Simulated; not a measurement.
# How long does r²SCAN take for Ga2GeBr4?

The system is a crystal of composition Ga2GeBr4. A run at the r²SCAN level (7 atoms, 12×12×2 k mesh) needed 42 s, on 1 thread of an Arm Neoverse V2. Every run below took under a minute.

Cell: 7 atoms, space group P-3m1, edges of 4.063, 4.063 and 17.567 Å, angles of 90°, 90° and 120°, 35.88 Å³ per atom. Single points with forces and stress, computed with an electronic-structure code. Settings: no spin polarisation. Hardware for each run: 1 thread of an Arm Neoverse V2.
- PBE (plane waves to 420 eV with PAW; 6×6×1 mesh): 3.5 s; gap 1.12 eV, pressure 0.0 GPa, largest force 0.002 eV/Å
- r²SCAN (plane waves to 500 eV with PAW; 12×12×2 mesh): 42 s; gap 1.48 eV, pressure −0.9 GPa, largest force 0.085 eV/Å

No cost ratio is given, since the runs differ in settings.

The r²SCAN run was launched with `dft run input.yaml --threads 1 --pin off --max-ram 2560MiB --backend cpu --events-out ev --progress --plain --runs-dir out`.

Each time is the wall time of a single run on a host shared with other jobs, which makes it rough. The program was a development build of December 2026, and later builds may differ in speed. Gaps are read on the k mesh, which can miss the band edges. Results belong to these settings; their convergence is not shown here.
